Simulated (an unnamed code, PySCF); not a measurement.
# Timings for C4H5ClGeN2: r²SCAN, CCSD(T) and more

C4H5ClGeN2 (SMILES Clc1cn[c]([GeH3])cn1) has 13 atoms, and is taken here as neutral and with spin multiplicity 1. A run at the CCSD(T)/def2-SVP level (159 basis functions) took 2.8 min in the unnamed code, on 2 threads of an Intel Xeon at 2.5 GHz (Skylake/Cascade Lake).

Neighbour distances include: Ge–C 1.97 Å, C–Cl 1.74 Å, C–N 1.32 to 1.35 Å, C–C 1.40 to 1.41 Å. Single points, computed with the unnamed code. Each run used 2 threads of an Intel Xeon at 2.5 GHz (Skylake/Cascade Lake).

| Method | Basis | Energy (hartree) | Correlation energy (hartree) | Wall time | Notes |
| --- | --- | --- | --- | --- | --- |
| MP2 | def2-TZVPP (346 functions) | −2799.68828 | −1.46403 | 71 s | 20 frozen orbitals |
| CCSD(T) | def2-SVP (159 functions) | −2798.79333 | −1.28708 | 2.8 min | 20 frozen orbitals |

No cost ratio is given, since the runs differ in settings.

Another geometry was used too. Neighbour distances include: Ge–C 1.95 Å, C–Cl 1.72 Å, C–N 1.32 to 1.33 Å, C–C 1.39 Å. Single point, run with PySCF 2.14.0 (with in-house routines). Settings: def2-SVP (159 functions); density fitting; continuum solvent, benzene. PBE0 result: energy −2800.79655 hartree, HOMO–LUMO gap 5.69 eV, dipole 1.28 D.

Neighbour distances include: Ge–C 1.95 Å, C–Cl 1.72 Å, C–N 1.32 to 1.33 Å, C–C 1.39 Å. Single point, run with the unnamed code. Settings: def2-SVP (159 functions); no search from other starts. r²SCAN-D4 took 7.5 s on 2 threads of an Intel Xeon at 2.5 GHz (Skylake/Cascade Lake). Result: energy −2801.33176 hartree, HOMO–LUMO gap 3.64 eV.

The CCSD(T)/def2-SVP run was launched with `dft run input.yaml --threads 2 --pin off --max-ram 5220MiB --events-out events.jsonl --progress --plain --runs-dir runs`.

Times are wall-clock times, each measured once on a shared host, where other jobs can slow it. The unnamed code was a development build of December 2026, and later builds may differ in speed. Unless noted, its times include a search for a lower state from other starts. The results hold for the settings shown, and need not be converged.
